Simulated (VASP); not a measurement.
# The cost of calculations on CoC

The system is a crystal of composition CoC. A run at the HSE06 level (2 atoms, 8×8×8 k mesh) finished in 58 min in VASP, with 4 MPI ranks on an Intel Xeon Platinum 8375C (Ice Lake).

Cell: 2 atoms, space group F-43m, edges of 3.014 Å, angles of 60°, 9.68 Å³ per atom. Single points, run with VASP 6.6.1.
- PBE (plane waves to 520 eV with PAW (C, Co); 16×16×16 mesh; no spin polarisation; also fields on a grid): 22 s with 1 MPI rank on an Intel Xeon Platinum 8259CL (Cascade Lake); no gap, pressure 0.4 GPa
- r²SCAN (plane waves to 660 eV with PAW (C, Co); 16×16×16 mesh; no spin polarisation; also fields on a grid): 3.8 min with 1 MPI rank on an AMD EPYC (Zen 5); no gap, pressure −4.3 GPa
- HSE06 (plane waves to 520 eV with PAW (C, Co); 8×8×8 mesh; spin-polarised; also populations): 58 min with 4 MPI ranks on an Intel Xeon Platinum 8375C (Ice Lake); no gap, pressure −8.8 GPa

No ratio to PBE is drawn for r²SCAN or HSE06, since the runs differ in hardware and settings. The times of r²SCAN and HSE06 include a first step with PBE, which took 42 s and 8.1 s.

Each step of the HSE06 run was launched with `mpirun -np 4 vasp_std > vasp.out`.

Times are wall-clock times, each measured once on a shared host, where other jobs can slow it. Some runs may not have reached the lowest state. The results hold for the settings shown, and need not be converged.
